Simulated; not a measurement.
# Timings for Mo3Si3: PBE, RPA@PBE and more

Mo3Si3 has 6 atoms, and is taken here with a charge of −1 and with spin multiplicity 2. A run at the RPA@PBE/def2-TZVPD level (249 basis functions) needed 23 s, on 4 threads of an Arm Neoverse V1, building on an earlier run. Every run below took under five minutes.

Neighbour distances: Mo–Mo 2.29 to 2.38 Å, Mo–Si 2.45 to 2.71 Å, Si–Si 2.37 Å. Single points, computed with an electronic-structure code. Settings: def2-TZVPD (249 functions); unrestricted; no search from other starts; core potential; started from an earlier run. Each run used 4 threads of an Arm Neoverse V1.

| Method | Energy (hartree) | Correlation energy (hartree) | Wall time | Notes |
| --- | --- | --- | --- | --- |
| PBE-D4 | −1072.90241 | – | 14 s | also forces |
| revPBE-D4 | −1073.25506 | – | 13 s |  |
| r²SCAN-D4 | −1073.22547 | – | 37 s |  |
| PBE0-D4 | −1072.78072 | – | 44 s |  |
| r²SCANh-D4 | −1073.13575 | – | 2.2 min |  |
| ωB97X-V | −1072.79214 | – | 85 s |  |
| MP2 | −1070.90366 | −1.66534 | 48 s | 15 frozen orbitals |
| RPA@PBE | −1071.58752 | −2.55135 | 23 s | 15 frozen orbitals |

No ratio to PBE-D4 is drawn for the higher levels, since the runs differ in settings. The highest filled level lies above zero in at least one run, where the extra charge is then held only by the finite basis. ⟨S²⟩ of the unrestricted determinant reaches 5.51, against 0.75 for a pure spin state.

The RPA@PBE run was launched with `dft run in.yaml --threads 4 --pin off --events-out ev --progress --plain --max-ram 4787MiB`.

Times are wall-clock times, each measured once on a host shared with other jobs, which makes it rough. The program was a development build of December 2026, and later builds may differ in speed. Results belong to these settings; their convergence is not shown here.
